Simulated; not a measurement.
# What PBE and r²SCAN cost for SrIr2Ge2

The system is a crystal of composition SrIr2Ge2. A relaxation of cell and atoms at the r²SCAN level (5 atoms, 12×12×12 k mesh) took 12 min, on 1 thread of an Arm Neoverse N1.

Starting cell: 5 atoms, space group I4/mmm, edges of 6.215 Å, angles of 140.3°, 140.3° and 57.5°, 19.45 Å³ per atom. Relaxations of cell and atoms, computed with an electronic-structure code. Settings: a 12×12×12 k mesh; no spin polarisation.
- PBE (plane waves to 420 eV with PAW): 3.0 min on 1 thread of an Arm Neoverse V1; relaxed volume 19.44 Å³/atom, no gap
- r²SCAN (plane waves to 500 eV with PAW): 12 min on 1 thread of an Arm Neoverse N1; relaxed volume 19.05 Å³/atom, no gap

No cost ratio is given, since the runs differ in hardware and settings.

The r²SCAN run was launched with `dft run input.yaml --threads 1 --pin off --max-ram 2560MiB --backend cpu --events-out ev --progress --plain --runs-dir out`.

Times are wall-clock times, each measured once on a shared host, where other jobs can slow it. The times of the program are those of a development build of December 2026. The results hold for the settings shown, and need not be converged.
